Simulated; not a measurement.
Timings for GaN3H3Cl: HF and r²SCAN

GaN3H3Cl has 8 atoms, and is taken here as neutral and with spin multiplicity 1. A run at the r²SCAN-D4/def2-SVP level (107 basis functions) needed 1.9 s, on 2 threads of an Arm Neoverse V1. Every run below took under ten seconds.

Neighbour distances: Ga–Cl 2.20 Å, N–N 1.11 Å, N–H 1.02 Å. No bond of normal length joins GaCl, NH3 and N2, which come within 2.45 Å. Single points, run with an electronic-structure code. Hardware for each run: 2 threads of an Arm Neoverse V1.

Method     Basis                     Energy (hartree)  Wall time  Notes
r²SCAN-D4  def2-SVP (107 functions)  −2550.54805       1.9 s      no search from other starts
HF         STO-3G (45 functions)     −2518.43519       0.70 s

No ratio is drawn from the two times, since the runs differ in settings.

The r²SCAN-D4/def2-SVP run was launched with:
    dft run input.yaml --threads 2 --pin off --max-ram 4350MiB --events-out events.jsonl --progress --plain --runs-dir runs

Times are wall-clock times, each measured once on a host shared with other jobs, which makes it rough. The program was a development build of December 2026, and later builds may differ in speed. Unless noted, its times include a search for a lower state from other starts. The results hold for the settings shown, and need not be converged.
